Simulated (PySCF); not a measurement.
# What B3LYP and PBE0 cost for C4H3BF2O

C4H3BF2O (SMILES O=CC1(B(F)F)C=C1) has 11 atoms, and is taken here as neutral and with spin multiplicity 1. An NMR calculation at the PBE0/pcSseg-1 level (151 basis functions) took 16 s in PySCF, on 1 thread of an Arm Neoverse V2. Every run below took under a minute.

Neighbour distances include: C–O 1.20 Å, B–F 1.32 Å, C–C 1.28 to 1.55 Å, B–C 1.55 Å. NMR calculation with field gradients, run with PySCF 2.14.0 (with in-house routines). Settings: pcSseg-1 (151 functions); density fitting. PBE0 took 16 s on 1 thread of an Arm Neoverse V2. Result: mean C shielding 77.8 ppm, mean H shielding 24.12 ppm, HOMO–LUMO gap 6.34 eV.

Another geometry was used too. Neighbour distances include: C–O 1.20 Å, B–F 1.31 to 1.32 Å, C–C 1.28 to 1.55 Å, B–C 1.56 Å. Single point, computed with PySCF 2.14.0 (with in-house routines). Settings: def2-SVP (127 functions); density fitting. B3LYP took 5.2 s on 1 thread of an Arm Neoverse V1. Result: energy −453.67312 hartree, HOMO–LUMO gap 5.38 eV, dipole 4.17 D.

Times are wall-clock times, each measured once on a shared host, where other jobs can slow it. The results hold for the settings shown, and need not be converged.
